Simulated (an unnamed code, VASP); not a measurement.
# What HSE06 cost for Si18N23Se

The system is a supercell of composition Si18N23Se with a charge of +1 per cell. A run at the HSE06 level (42 atoms, 1×1×1 shifted k mesh) needed 90 s in the unnamed code, on one NVIDIA H100 GPU and 2 threads of an AMD EPYC 7R13 (Zen 3).

Cell: 42 atoms, edges of 7.625, 7.625 and 8.731 Å, angles of 90°, 90° and 120°, 10.47 Å³ per atom. Single points with forces, populations and analysis of states, run with the unnamed code. Settings: a 1×1×1 shifted k mesh; no spin polarisation; symmetry off. Hardware for each run: one NVIDIA H100 GPU and 2 threads of an AMD EPYC 7R13 (Zen 3).

| Method | Basis | Gap (eV) | Largest force (eV/Å) | Wall time | Notes |
| --- | --- | --- | --- | --- | --- |
| r²SCAN | PAW, 500 eV | 4.45 | 0.174 | 45 s |  |
| HSE06 | PAW, 420 eV | 5.24 | 0.117 | 90 s | also fields on a grid |

No ratio is drawn from the two times, since the runs differ in settings. A busy host probably lengthened the runs of r²SCAN and HSE06.

Another structure of this composition: 42 atoms, edges of 7.604, 7.604 and 8.719 Å, angles of 90°, 90° and 120°, 10.40 Å³ per atom. Single points with forces and stress, computed with VASP 6.6.1. Settings: a 3×3×2 k mesh; no spin polarisation.

| Method | Basis | Largest force (eV/Å) | Hardware | Notes |
| --- | --- | --- | --- | --- |
| PBE | PAW (N, Se, Si), 520 eV | 0.029 | 1 MPI rank, Intel Xeon (Emerald Rapids) |  |
| r²SCAN | PAW (N, Se, Si), 580 eV | 0.335 | 4 MPI ranks, Intel Xeon Platinum 8488C (Sapphire Rapids) | also field gradients |

The HSE06 run was launched with `dft run in.yaml --threads 2 --pin off --max-ram 30400MiB --runs-dir r --events-out ev --progress --plain --backend cuda --devices 0, --max-vram 18GiB`.

Each time is the wall time of a single run on a shared host, where other jobs can slow it. Other jobs may have used the GPU too. The times of the unnamed code are those of a development build of December 2026. Gaps lie between the cell's highest filled and lowest empty level on the k mesh. The 1×1×1 mesh is coarse, and a denser one would cost more. Results belong to these settings; their convergence is not shown here.
